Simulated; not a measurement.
# Timings for TlInTe2: PBEsol and r²SCAN

The system is a crystal of composition TlInTe2. A relaxation of cell and atoms at the r²SCAN+rVV10 level (8 atoms, 6×6×6 k mesh) took 2.3 min, on 4 threads of an Arm Neoverse V1.

Starting cell: 8 atoms, space group I4_1/amd, edges of 7.620 Å, angles of 131.7°, 131.7° and 70.6°, 30.16 Å³ per atom. Relaxation of cell and atoms, run with an electronic-structure code. Further output: fields on a grid. Settings: plane waves to 500 eV with PAW; a 6×6×6 k mesh; no spin polarisation. r²SCAN+rVV10 took 2.3 min on 4 threads of an Arm Neoverse V1. Result: relaxed volume 30.77 Å³/atom, no gap.

Starting cell: 8 atoms, space group P1, edges of 7.528, 7.493 and 7.587 Å, angles of 131.4°, 131.3° and 71.4°, 29.45 Å³ per atom. Relaxation of cell and atoms, computed with an electronic-structure code. Settings: plane waves to 420 eV with PAW; a 4×4×4 k mesh; no spin polarisation. PBEsol took 91 s on 4 threads of an Arm Neoverse V1. Result: relaxed volume 30.25 Å³/atom, no gap.

The r²SCAN+rVV10 run was launched with `dft run input.yaml --threads 4 --pin off --max-ram 4608MiB --backend cpu --events-out ev --progress --plain --runs-dir out`.

Each time is the wall time of a single run on a shared host, where other jobs can slow it. The program was a development build of December 2026, and later builds may differ in speed. The results hold for the settings shown, and need not be converged.
